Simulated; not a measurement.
C3H15GeNSi2: results and run times by method

C3H15GeNSi2 (SMILES C[SiH2][N]([GeH3])[SiH](C)C) has 22 atoms, and is taken here as neutral and with spin multiplicity 1. A run at the CCSD(T)/def2-TZVPP level (466 basis functions) needed 27 s, on one NVIDIA H100 GPU and 4 threads of an AMD EPYC 7R13 (Zen 3). Every run below took under a minute.

Neighbour distances include: Ge–N 1.85 Å, Si–N 1.73 to 1.74 Å, Si–C 1.87 Å, Ge–H 1.54 Å. Single points, computed with an electronic-structure code. Hardware for each run: one NVIDIA H100 GPU and 4 threads of an AMD EPYC 7R13 (Zen 3).

Method     Basis                       Energy (hartree)  Correlation energy (hartree)  HOMO–LUMO gap (eV)  Dipole (D)  Wall time  Notes
LDA        def2-TZVPP (466 functions)  −2827.13482       –                             5.09                –           2.4 s
revPBE-D4  def2-TZVPP (466 functions)  −2833.97381       –                             5.37                –           2.5 s
B97M-V     def2-TZVPP (466 functions)  −2833.73602       –                             5.88                –           3.5 s
r²SCAN-D4  def2-TZVPP (466 functions)  −2834.10418       –                             5.87                0.87        3.2 s      also forces
HSE06-D4   def2-TZVPP (466 functions)  −2833.53312       –                             6.64                –           2.4 s
PBE0-D4    def2-TZVPP (466 functions)  −2833.55854       –                             7.41                –           2.4 s
ωB97X-V    def2-TZVPP (466 functions)  −2833.94278       –                             11.74               –           3.5 s
PBE-QIDH   def2-TZVPP (466 functions)  −2833.03012       –                             –                   –           3.4 s      23 frozen orbitals
MP2        def2-QZVPP (907 functions)  −2831.87213       −1.59425                      –                   –           8.6 s      23 frozen orbitals
RPA@PBE    def2-TZVPP (466 functions)  −2832.27171       −2.16528                      –                   –           4.6 s      23 frozen orbitals
CCSD(T)    def2-TZVPP (466 functions)  −2831.60738       −1.39880                      –                   –           27 s       23 frozen orbitals

No ratio to LDA/def2-TZVPP is drawn for the higher levels, because of different settings or a GPU on a shared host.

The CCSD(T)/def2-TZVPP run was launched with:
    dft run in.yaml --threads 4 --pin off --events-out ev --progress --plain --max-ram 46080MiB --backend cuda --devices 0, --max-vram 37GiB

Each time is the wall time of a single run on a host shared with other jobs, which makes it rough. Other jobs may have used the GPU too. The program was a development build of December 2026, and later builds may differ in speed. Unless noted, its times include a search for a lower state from other starts. Results belong to these settings; their convergence is not shown here.
